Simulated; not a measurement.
# How long does RPA@PBE take for Na4Te3?

Na4Te3 has 7 atoms, and is taken here with a charge of −1 and with spin multiplicity 2. A run at the RPA@PBE/def2-SVPD level (177 basis functions) finished in 26 s, on 4 threads of an Arm Neoverse V2, building on an earlier run. Every run below took under a minute.

Neighbour distances: Na–Te 2.86 to 3.43 Å, Na–Na 3.03 to 3.81 Å. Single points, computed with an electronic-structure code. Settings: unrestricted; no search from other starts; core potential; started from an earlier run. Hardware for each run: 4 threads of an Arm Neoverse V2.

| Method | Basis | Energy (hartree) | Correlation energy (hartree) | Wall time | Notes |
| --- | --- | --- | --- | --- | --- |
| PBE-D4 | def2-SVP (138 functions) | −1452.85387 | – | 9.0 s | also forces |
| r²SCAN-D4 | def2-SVP (138 functions) | −1453.54653 | – | 23 s |  |
| HSE06-D4 | def2-SVP (138 functions) | −1452.94750 | – | 12 s |  |
| PBE0-D4 | def2-SVP (138 functions) | −1452.97109 | – | 12 s |  |
| MP2 | def2-SVPD (177 functions) | −1448.92631 | −0.41483 | 14 s | 16 frozen orbitals |
| RPA@PBE | def2-SVPD (177 functions) | −1449.15699 | −0.70223 | 26 s | 16 frozen orbitals |

No ratio to PBE-D4/def2-SVP is drawn for the higher levels, since the runs differ in settings.

The RPA@PBE/def2-SVPD run was launched with `dft run in.yaml --threads 4 --pin off --events-out ev --progress --plain --max-ram 4787MiB`.

Each time is the wall time of a single run on a host shared with other jobs, which makes it rough. The program was a development build of December 2026, and later builds may differ in speed. Results belong to these settings; their convergence is not shown here.
